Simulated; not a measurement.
# What PBE and B3LYP cost for Si4H10O8

Si4H10O8 has 22 atoms, and is taken here as neutral and with spin multiplicity 1. A geometry optimisation at the B3LYP/def2-tzvp level (456 basis functions) needed 24 min, on 12 threads of an Arm Neoverse N1.

Neighbour distances at the start: Si–Si 2.35 Å, Si–O 1.63 Å, Si–H 1.48 to 1.49 Å, O–H 0.96 Å. Geometry optimisations, run with an electronic-structure code. Settings: def2-tzvp (456 functions). Each run used 12 threads of an Arm Neoverse N1.

| Method | Energy (hartree) | Dipole (D) | Wall time |
| --- | --- | --- | --- |
| PBE | −1765.39547 | 2.77 | 11 min |
| B3LYP | −1766.72670 | 2.70 | 24 min |

No ratio is drawn from the two times, because of possibly different numbers of steps.

The B3LYP run was launched with `dft run input.yaml --threads 12 --pin off --max-ram 12288MiB --backend cpu --events-out ev --progress --plain --runs-dir out`.

Times are wall-clock times, each measured once on a shared host, where other jobs can slow it. The program was a development build of December 2026, and later builds may differ in speed. Unless noted, its times include a search for a lower state from other starts. Results belong to these settings; their convergence is not shown here.
